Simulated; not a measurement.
# What r²SCAN and PBE0 cost for C3H5LiZn

C3H5LiZn has 10 atoms, and is taken here as neutral and with spin multiplicity 3, which need not be its ground state. A run at the PBE0/def2-TZVPD level (224 basis functions) needed 29 s, on 2 threads of an Arm Neoverse V1. Every run below took under a minute.

Neighbour distances: Li–Zn 2.34 Å, C–C 1.39 to 1.42 Å, Li–C 2.08 to 2.14 Å, C–H 1.08 to 1.10 Å. Single point, computed with an electronic-structure code. Settings: def2-TZVPD (224 functions); unrestricted. PBE0 took 29 s on 2 threads of an Arm Neoverse V1. Result: energy −1903.77303 hartree.

Another geometry was used too. Neighbour distances: Li–Zn 2.62 Å, C–C 1.39 to 1.42 Å, Li–C 2.06 to 2.11 Å, C–H 1.09 to 1.10 Å. Single point, computed with an electronic-structure code. Settings: def2-SVP (107 functions); unrestricted; no search from other starts. r²SCAN-D4 took 6.3 s on 2 threads of an Arm Neoverse V1. Result: energy −1903.69384 hartree.

The PBE0/def2-TZVPD run was launched with `dft run input.yaml --threads 2 --pin off --max-ram 4350MiB --events-out events.jsonl --progress --plain --runs-dir runs`.

Times are wall-clock times, each measured once on a host shared with other jobs, which makes it rough. The times of the program are those of a development build of December 2026. Unless noted, its times include a search for a lower state from other starts. The results hold for the settings shown, and need not be converged.
